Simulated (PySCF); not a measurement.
# C4H12NdO4 at 2 levels of theory: results, times and hardware

C4H12NdO4 has 21 atoms, and is taken here with a charge of −1 and with spin multiplicity 1. A run at the B3LYP level (205 basis functions) took 51 s in PySCF, on 4 threads of an AMD EPYC (Zen 3), building on an earlier run.

Neighbour distances: Nd–O 2.19 Å, C–O 1.36 Å, C–H 1.12 Å. Single points with forces, run with PySCF 2.14.0. Settings: Nd lcecp-1-SVP with ECP49, O def2-SVP, C def2-SVP, H def2-SVP (205 functions); density fitting; 3 f electrons in the core, outside the multiplicity; started from an earlier run. Each run used 4 threads of an AMD EPYC (Zen 3).
- B3LYP: 51 s; energy −494.38245 hartree, HOMO–LUMO gap 5.73 eV
- ωB97X: 70 s; energy −494.24171 hartree, HOMO–LUMO gap 10.19 eV

No cost ratio is given, because of a start from an earlier run.

The B3LYP run was launched with `OMP_NUM_THREADS=4 python run.py`.

Each time is the wall time of a single run on a shared host, where other jobs can slow it. Results belong to these settings; their convergence is not shown here.
